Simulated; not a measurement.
ZnSiNH5O at 2 levels of theory: results, times and hardware

ZnSiNH5O has 9 atoms, and is taken here as neutral and with spin multiplicity 1. A run at the r²SCAN-D4/def2-SVP level (102 basis functions) needed 0.72 s, on 2 threads of an AMD EPYC 9B45 (Zen 5). Every run below took under ten seconds.

Neighbour distances include: Zn–Si 2.62 Å, Zn–O 2.26 Å, Si–O 1.63 Å, Si–N 1.71 Å. Single points, computed with an electronic-structure code. Hardware for each run: 2 threads of an AMD EPYC 9B45 (Zen 5).

Method     Basis                     Energy (hartree)  HOMO–LUMO gap (eV)  Wall time  Notes
r²SCAN-D4  def2-SVP (102 functions)  −2201.30619       3.71                0.72 s     no search from other starts
HF         STO-3G (42 functions)     −2173.24022       –                   0.76 s

No ratio is drawn from the two times, since the runs differ in settings.

The r²SCAN-D4/def2-SVP run was launched with:
    dft run input.yaml --threads 2 --pin off --max-ram 5220MiB --events-out events.jsonl --progress --plain --runs-dir runs

Times are wall-clock times, each measured once on a shared host, where other jobs can slow it. The times of the program are those of a development build of December 2026. Unless noted, its times include a search for a lower state from other starts. Results belong to these settings; their convergence is not shown here.
